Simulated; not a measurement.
# Hg3S2 at 4 levels of theory: results, times and hardware

Hg3S2 has 5 atoms, and is taken here with a charge of +1 and with spin multiplicity 2. A run at the CCSD(T)/def2-SVP level (132 basis functions) finished in 6.1 min, on 4 threads of an Arm Neoverse V2, building on an earlier run.

Neighbour distances: Hg–Hg 2.99 Å, Hg–S 2.61 to 2.78 Å, S–S 2.33 Å. Single points, computed with an electronic-structure code. Settings: unrestricted; no search from other starts; core potential. Each one ran with 4 threads of an Arm Neoverse V2.
- PBE-D4 (def2-TZVP, 203 functions; started from an earlier run): 6.5 s; energy −1256.43477 hartree
- r²SCAN-D4 (def2-TZVP, 203 functions; started from an earlier run): 17 s; energy −1256.78966 hartree
- PBE0-D4 (def2-TZVP, 203 functions): 16 s; energy −1256.35176 hartree
- CCSD(T) (def2-SVP, 132 functions; 10 frozen orbitals; started from an earlier run): 6.1 min; energy −1253.44517 hartree, correlation energy −1.33203 hartree

No ratio to PBE-D4/def2-TZVP is drawn for r²SCAN-D4/def2-TZVP, PBE0-D4/def2-TZVP or CCSD(T)/def2-SVP, because of different settings or a start from an earlier run. ⟨S²⟩ of the unrestricted determinant reaches 1.67, against 0.75 for a pure spin state. The T1 diagnostic reaches 0.050, so coupled cluster is less dependable here than usual.

The CCSD(T)/def2-SVP run was launched with `dft run in.yaml --threads 4 --pin off --events-out ev --progress --plain --max-ram 4787MiB`.

Each time is the wall time of a single run on a shared host, where other jobs can slow it. The times of the program are those of a development build of December 2026. The results hold for the settings shown, and need not be converged.
